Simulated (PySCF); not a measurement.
HfB2H8 at 2 levels of theory: results, times and hardware

HfB2H8 has 11 atoms, and is taken here with a charge of +2 and with spin multiplicity 1. A run at the r²SCAN level (100 basis functions) finished in 8.7 s in PySCF, on 2 threads of an Arm Neoverse V1, building on an earlier run.

Neighbour distances: Hf–B 2.22 Å, Hf–H 1.95 to 2.08 Å, B–H 1.20 to 1.32 Å. Single points with forces, run with PySCF 2.14.0. Settings: Hf def2-SVP with ECP60, B def2-SVP, H def2-SVP (100 functions); density fitting; started from an earlier run. Hardware for each run: 2 threads of an Arm Neoverse V1.

Method  Energy (hartree)  HOMO–LUMO gap (eV)  Wall time
BP86    −101.76652        3.03                11 s
r²SCAN  −101.66952        3.60                8.7 s

No ratio is drawn from the two times, because of a start from an earlier run.

The r²SCAN run was launched with:
    OMP_NUM_THREADS=2 python run.py

Times are wall-clock times, each measured once on a host shared with other jobs, which makes it rough. The results hold for the settings shown, and need not be converged.
